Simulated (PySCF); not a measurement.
# Timings for C6H8F: HCTH407 and PBE0

C6H8F (SMILES C#CC[C+](C)CF) has 15 atoms, and is taken here with a charge of +1 and with spin multiplicity 1. An NMR calculation at the PBE0/aug-pcSseg-1 level (254 basis functions) finished in 22 s in PySCF, on 1 thread of an Arm Neoverse V2. Every run below took under a minute.

Neighbour distances: C–F 1.36 Å, C–C 1.20 to 1.47 Å, C–H 1.05 to 1.11 Å. NMR calculations, computed with PySCF 2.14.0 (with in-house routines). Settings: density fitting. Each one ran with 1 thread of an Arm Neoverse V2.
- HCTH407 (IGLO-II, 202 functions): 26 s; mean C shielding 69.6 ppm, mean H shielding 26.87 ppm, HOMO–LUMO gap 1.58 eV
- PBE0 (aug-pcSseg-1, 254 functions): 22 s; mean C shielding 66.4 ppm, mean H shielding 26.41 ppm, HOMO–LUMO gap 3.60 eV

No cost ratio is given, since the runs differ in settings.

Each time is the wall time of a single run on a host shared with other jobs, which makes it rough. Results belong to these settings; their convergence is not shown here.
